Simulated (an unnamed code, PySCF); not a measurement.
Timings for N2H3: PBE, CCSD(T) and more

N2H3 (SMILES [NH-]N) has 5 atoms, and is taken here with a charge of −1 and with spin multiplicity 1. A run at the CCSD(T)/jun-cc-pV(T+d)Z level (120 basis functions) took 28 s in PySCF, on 1 thread of an Intel Xeon 6975P-C (Granite Rapids).

Neighbour distances: N–N 1.46 Å, N–H 1.03 Å. Single points, computed with PySCF 2.14.0 (with in-house routines).

Method         Basis                            Energy (hartree)  Correlation energy (hartree)  HOMO–LUMO gap (eV)  Wall time  Hardware                                              Notes
PBE-D3(BJ)     ma-def2-TZVP (88 functions)      −111.13776        –                             1.23                1.1 s      1 thread, Intel Xeon Platinum 8581C (Emerald Rapids)  density fitting
r²SCAN-D3(BJ)  ma-def2-TZVP (88 functions)      −111.19646        –                             1.93                2.1 s      1 thread, Intel Xeon Platinum 8581C (Emerald Rapids)  density fitting
HF             jun-cc-pV(T+d)Z (120 functions)  −110.55830        –                             7.44                0.24 s     1 thread, Intel Xeon 6975P-C (Granite Rapids)         density fitting
B3LYP-D3(BJ)   ma-def2-TZVP (88 functions)      −111.27234        –                             2.56                0.73 s     1 thread, Intel Xeon 6975P-C (Granite Rapids)         density fitting
HSE06          ma-def2-TZVP (88 functions)      −111.14117        –                             2.23                1.4 s      1 thread, Intel Xeon Platinum 8581C (Emerald Rapids)  density fitting
PBE0-D3(BJ)    jun-cc-pV(T+d)Z (120 functions)  −111.13288        –                             3.03                0.93 s     1 thread, Intel Xeon Platinum 8581C (Emerald Rapids)  density fitting
MP2            jun-cc-pV(T+d)Z (120 functions)  −111.02216        −0.46383                      –                   1.7 s      1 thread, Intel Xeon 6975P-C (Granite Rapids)         2 frozen orbitals
CCSD(T)        jun-cc-pV(T+d)Z (120 functions)  −111.05248        −0.49414                      –                   28 s       1 thread, Intel Xeon 6975P-C (Granite Rapids)         2 frozen orbitals

No ratio to PBE-D3(BJ)/ma-def2-TZVP is drawn for the higher levels, because of different hardware or settings or a very short run. The highest filled level lies above zero in at least one run, where the extra charge is then held only by the finite basis. MP2/jun-cc-pV(T+d)Z gives 94 % of the correlation energy of CCSD(T)/jun-cc-pV(T+d)Z.

Another geometry was used too. Neighbour distances: N–N 1.67 Å, N–H 0.71 to 0.84 Å. The geometry need not be a minimum. Single point with forces, run with the unnamed code. Settings: x2c-TZVPPall (104 functions), PBE-QIDH (2 frozen orbitals). Result: energy −110.88683 hartree.

The PBE-QIDH/x2c-TZVPPall run was launched with:
    dft run in.yaml --threads 4 --pin off --events-out ev --progress --plain --max-ram 10444MiB

Times are wall-clock times, each measured once on a shared host, where other jobs can slow it. The unnamed code was a development build of December 2026. The results hold for the settings shown, and need not be converged.
